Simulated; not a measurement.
# How long does B3LYP take for CH5FMgO?

CH5FMgO has 9 atoms, and is taken here as neutral and with spin multiplicity 1. A geometry optimisation at the B3LYP-D4/cc-pVDZ level (85 basis functions) finished in 27 s, on 2 threads of an Intel Xeon Platinum 8488C (Sapphire Rapids).

Neighbour distances at the start: Mg–F 1.92 Å, Mg–C 2.07 Å, O–H 0.97 Å, C–H 1.10 Å. No bond of normal length joins CH3FMg and H2O, which come within 2.18 Å. Geometry optimisation, run with an electronic-structure code. Settings: cc-pVDZ (85 functions); unrestricted. B3LYP-D4 took 27 s on 2 threads of an Intel Xeon Platinum 8488C (Sapphire Rapids). Result: energy −416.38221 hartree, dipole 3.29 D.

Neighbour distances at the start: Mg–F 1.92 Å, Mg–C 2.08 Å, O–H 0.98 Å, C–H 1.11 Å. No bond of normal length joins CH3FMg and H2O, which come within 2.17 Å. Geometry optimisation, run with an electronic-structure code. Settings: def2-SVP (85 functions). PBE-D4 took 28 s on 2 threads of an Arm Neoverse N1. Result: energy −415.75261 hartree, dipole 3.17 D.

The B3LYP-D4/cc-pVDZ run was launched with `dft run input.yaml --threads 2 --pin off --max-ram 3072MiB --backend cpu --events-out ev --progress --plain --runs-dir out`.

Each time is the wall time of a single run on a host shared with other jobs, which makes it rough. The times of the program are those of a development build of December 2026. Unless noted, its times include a search for a lower state from other starts. Results belong to these settings; their convergence is not shown here.
